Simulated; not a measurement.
What ωB97X-V and B2PLYP cost for Si2N2H4

Si2N2H4 has 8 atoms, and is taken here as neutral and with spin multiplicity 1. A geometry optimisation at the B2PLYP/cc-pV(T+d)Z level (194 basis functions) needed 6.7 min, on 4 threads of an Arm Neoverse V2. Every run below took under ten minutes.

Neighbour distances at the start: Si–N 1.66 Å, N–N 1.37 Å, Si–H 1.42 to 1.47 Å. Geometry optimisations, run with an electronic-structure code. Settings: cc-pV(T+d)Z (194 functions). Each run used 4 threads of an Arm Neoverse V2.

Method   Energy (hartree)  Dipole (D)  Wall time  Notes
ωB97X-V  −690.70478        1.63        2.4 min
B2PLYP   −690.53204        –           6.7 min    12 frozen orbitals

No cost ratio is given, because of possibly different numbers of steps.

The B2PLYP run was launched with:
    dft run input.yaml --threads 4 --pin off --max-ram 8192MiB --backend cpu --events-out ev --progress --plain --runs-dir out

Each time is the wall time of a single run on a shared host, where other jobs can slow it. The times of the program are those of a development build of December 2026. Unless noted, its times include a search for a lower state from other starts. Results belong to these settings; their convergence is not shown here.
